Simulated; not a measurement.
# Timings for CHFSi2: HF and r²SCAN

CHFSi2 (SMILES F[Si]=C=[SiH-]) has 5 atoms, and is taken here with a charge of −1 and with spin multiplicity 2. A run at the r²SCAN-D4/def2-SVPD level (99 basis functions) took 1.8 s, on 2 threads of an Intel Xeon 6975P-C (Granite Rapids). Every run below took under ten seconds.

Neighbour distances: Si–F 1.88 Å, Si–C 1.74 to 1.80 Å, Si–H 1.59 Å. Single points, run with an electronic-structure code. Settings: unrestricted. Each one ran with 2 threads of an Intel Xeon 6975P-C (Granite Rapids).
- r²SCAN-D4 (def2-SVPD, 99 functions; no search from other starts): 1.8 s; energy −717.09538 hartree
- HF (STO-3G, 29 functions): 0.40 s; energy −706.84946 hartree

No cost ratio is given, since the runs differ in settings. ⟨S²⟩ of the unrestricted determinant reaches 1.00, against 0.75 for a pure spin state.

The r²SCAN-D4/def2-SVPD run was launched with `dft run input.yaml --threads 2 --pin off --max-ram 4350MiB --events-out events.jsonl --progress --plain --runs-dir runs`.

Each time is the wall time of a single run on a host shared with other jobs, which makes it rough. The program was a development build of December 2026, and later builds may differ in speed. Unless noted, its times include a search for a lower state from other starts. The results hold for the settings shown, and need not be converged.
